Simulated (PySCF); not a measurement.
# C6H10OS: results and run times by method

C6H10OS (SMILES CC1(C)CC=CS1=O) has 18 atoms, and is taken here as neutral and with spin multiplicity 1. An NMR calculation at the LC-ωPBE/def2-SVPD level (250 basis functions) needed 57 s in PySCF, on 1 thread of an Arm Neoverse V2. Every run below took under five minutes.

Neighbour distances: S–O 1.47 Å, C–S 1.81 to 1.89 Å, C–C 1.32 to 1.53 Å, C–H 1.07 to 1.09 Å. NMR calculations, computed with PySCF 2.14.0 (with in-house routines). Settings: density fitting. Each run used 1 thread of an Arm Neoverse V2.

| Method | Basis | Mean C shielding (ppm) | Mean H shielding (ppm) | HOMO–LUMO gap (eV) | Wall time | Notes |
| --- | --- | --- | --- | --- | --- | --- |
| CAM-B3LYP | ANO-RCC-VDZP (166 functions) | 114.9 | 29.15 | 8.45 | 62 s | also field gradients |
| LC-ωPBE | def2-SVPD (250 functions) | 127.8 | 29.25 | 10.73 | 57 s |  |

No cost ratio is given, since the runs differ in settings.

Times are wall-clock times, each measured once on a shared host, where other jobs can slow it. Results belong to these settings; their convergence is not shown here.
